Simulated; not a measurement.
# The cost of calculations on CH4CuNO

CH4CuNO (SMILES OC=[NH+][CuH-]) has 8 atoms, and is taken here as neutral and with spin multiplicity 1. A run at the CCSD(T)/def2-TZVP level (162 basis functions) finished in 85 s, on 2 threads of an Arm Neoverse V2. Every run below took under five minutes.

Neighbour distances include: Cu–N 1.84 Å, C–O 1.32 Å, C–N 1.29 Å, Cu–H 1.50 Å. Single points, computed with an electronic-structure code. Each run used 2 threads of an Arm Neoverse V2.
- PBE0 (def2-TZVPD, 198 functions; also forces): 6.0 s; energy −1810.64675 hartree, HOMO–LUMO gap 4.89 eV, dipole 5.76 D
- CCSD(T) (def2-TZVP, 162 functions; 8 frozen orbitals): 85 s; energy −1809.76136 hartree, correlation energy −1.28291 hartree

No ratio is drawn from the two times, since the runs differ in settings.

Another geometry was used too. Neighbour distances include: Cu–N 1.88 Å, C–O 1.33 Å, C–N 1.27 Å, Cu–H 1.46 Å. Single point, computed with an electronic-structure code. Settings: def2-SVP (93 functions); no search from other starts. r²SCAN-D4 took 1.7 s on 2 threads of an Arm Neoverse V2. Result: energy −1810.52715 hartree.

The CCSD(T)/def2-TZVP run was launched with `dft run input.yaml --threads 2 --pin off --max-ram 4350MiB --events-out events.jsonl --progress --plain --runs-dir runs`.

Each time is the wall time of a single run on a host shared with other jobs, which makes it rough. The times of the program are those of a development build of December 2026. Unless noted, its times include a search for a lower state from other starts. The results hold for the settings shown, and need not be converged.
